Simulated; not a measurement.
SiPSO: results and run times by method

SiPSO (SMILES o1[si-]2sp12) has 4 atoms, and is taken here with a charge of −1 and with spin multiplicity 1. A run at the CCSD(T)/def2-SVPD level (98 basis functions) finished in 24 s, on 1 thread of an Intel Xeon at 2.5 GHz (Skylake/Cascade Lake).

Neighbour distances include: P–S 2.19 Å, Si–S 2.33 Å, Si–P 2.17 Å, P–O 1.74 Å. Single points, computed with an electronic-structure code. Hardware for each run: 1 thread of an Intel Xeon at 2.5 GHz (Skylake/Cascade Lake).

Method   Basis                        Energy (hartree)  Correlation energy (hartree)  HOMO–LUMO gap (eV)  Wall time  Notes
PBE0     def2-TZVPD (172 functions)   −1103.96441       –                             4.34                18 s       also forces
MP2      def2-TZVPPD (187 functions)  −1102.86666       −0.68135                      –                   17 s       16 frozen orbitals
CCSD(T)  def2-SVPD (98 functions)     −1102.34643       −0.60633                      –                   24 s       16 frozen orbitals

No ratio to PBE0/def2-TZVPD is drawn for MP2/def2-TZVPPD or CCSD(T)/def2-SVPD, since the runs differ in settings.

Another geometry was used too. Neighbour distances include: P–S 2.11 Å, Si–S 2.23 Å, Si–P 2.67 Å, P–O 1.67 Å. Single point, run with an electronic-structure code. Settings: def2-SVPD (98 functions); no search from other starts. r²SCAN-D4 took 11 s on 1 thread of an Intel Xeon at 2.5 GHz (Skylake/Cascade Lake). Result: energy −1103.86611 hartree.

A busy host probably lengthened the run of r²SCAN-D4.

The CCSD(T)/def2-SVPD run was launched with:
    dft run input.yaml --threads 1 --pin off --max-ram 2610MiB --events-out events.jsonl --progress --plain --runs-dir runs

Times are wall-clock times, each measured once on a shared host, where other jobs can slow it. The program was a development build of December 2026, and later builds may differ in speed. Unless noted, its times include a search for a lower state from other starts. Results belong to these settings; their convergence is not shown here.
